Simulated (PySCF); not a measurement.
# Ga2GeAs2NH8Cl3 at 2 levels of theory: results, times and hardware

Ga2GeAs2NH8Cl3 (SMILES [Cl][Ge]([Cl])([Cl])[NH][GaH-]1[AsH2+][GaH2-][AsH2+]1) has 17 atoms, and is taken here as neutral and with spin multiplicity 1. An NMR calculation at the PBE0/pcSseg-1 level (334 basis functions) took 2.5 min in PySCF, on 1 thread of an AMD EPYC 9R45 (Zen 5). Every run below took under five minutes.

Neighbour distances include: Ga–As 2.47 to 2.49 Å, Ge–Cl 2.13 to 2.14 Å, Ge–N 1.79 Å, Ga–N 1.93 Å. NMR calculation with field gradients and fields on a grid, computed with PySCF 2.14.0 (with in-house routines). Settings: pcSseg-1 (334 functions); density fitting. PBE0 took 2.5 min on 1 thread of an AMD EPYC 9R45 (Zen 5). Result: mean H shielding 27.70 ppm, HOMO–LUMO gap 5.93 eV.

The geometry is the same as above. TDDFT calculation with polarisability, run with PySCF 2.14.0 (with in-house routines). Settings: 6-31G (199 functions); density fitting; continuum solvent, methanol. B97-D (3 singlets and 2 triplets; Tamm–Dancoff) took 26 s on 1 thread of an AMD EPYC 9R45 (Zen 5). Result: lowest singlet excitation 3.36 eV, HOMO–LUMO gap 3.25 eV.

Each time is the wall time of a single run on a host shared with other jobs, which makes it rough. Results belong to these settings; their convergence is not shown here.
